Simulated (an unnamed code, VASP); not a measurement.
# How long does HSE06 take for Sr3Ca3F12?

The system is an interface cell of composition Sr3Ca3F12. A run at the HSE06 level (18 atoms, 4×4×1 k mesh) took 38 s in the unnamed code, on 7 threads of an Arm Neoverse V2.

Cell: 18 atoms, edges of 3.833, 3.833 and 17.177 Å, angles of 90°. Single point with forces, populations and analysis of states, computed with the unnamed code. Settings: plane waves to 420 eV with PAW; a 4×4×1 k mesh; no spin polarisation. HSE06 took 38 s on 7 threads of an Arm Neoverse V2. Result: gap 9.20 eV, largest force 0.012 eV/Å.

The cell is the same as above. Single point with forces and stress, computed with VASP 6.6.1. Settings: plane waves to 520 eV with PAW (Ca_sv, F, Sr_sv); a 6×6×1 k mesh; no spin polarisation; PBEsol. Result: gap 6.92 eV, largest force 0.008 eV/Å.

Times are wall-clock times, each measured once on a shared host, where other jobs can slow it. The times of the unnamed code are those of a development build of December 2026. Gaps lie between the cell's highest filled and lowest empty level on the k mesh. Results belong to these settings; their convergence is not shown here.
